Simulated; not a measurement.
# Timings for BGeSiH7O: HF and r²SCAN

BGeSiH7O (SMILES [BH3-][GeH+][O][SiH3]) has 11 atoms, and is taken here as neutral and with spin multiplicity 1. A run at the r²SCAN-D4/def2-SVP level (113 basis functions) took 1.2 s, on 2 threads of an Intel Xeon 6975P-C (Granite Rapids). Every run below took under ten seconds.

Neighbour distances include: Ge–O 1.75 Å, B–Ge 2.16 Å, Si–O 1.63 Å, Ge–H 1.67 Å. Single points, run with an electronic-structure code. Each run used 2 threads of an Intel Xeon 6975P-C (Granite Rapids).

| Method | Basis | Energy (hartree) | HOMO–LUMO gap (eV) | Wall time | Notes |
| --- | --- | --- | --- | --- | --- |
| r²SCAN-D4 | def2-SVP (113 functions) | −2470.24941 | 3.50 | 1.2 s | no search from other starts |
| HF | STO-3G (44 functions) | −2439.61663 | – | 0.16 s |  |

No ratio is drawn from the two times, since the runs differ in settings.

The r²SCAN-D4/def2-SVP run was launched with `dft run input.yaml --threads 2 --pin off --max-ram 4350MiB --events-out events.jsonl --progress --plain --runs-dir runs`.

Each time is the wall time of a single run on a host shared with other jobs, which makes it rough. The times of the program are those of a development build of December 2026. Unless noted, its times include a search for a lower state from other starts. The results hold for the settings shown, and need not be converged.
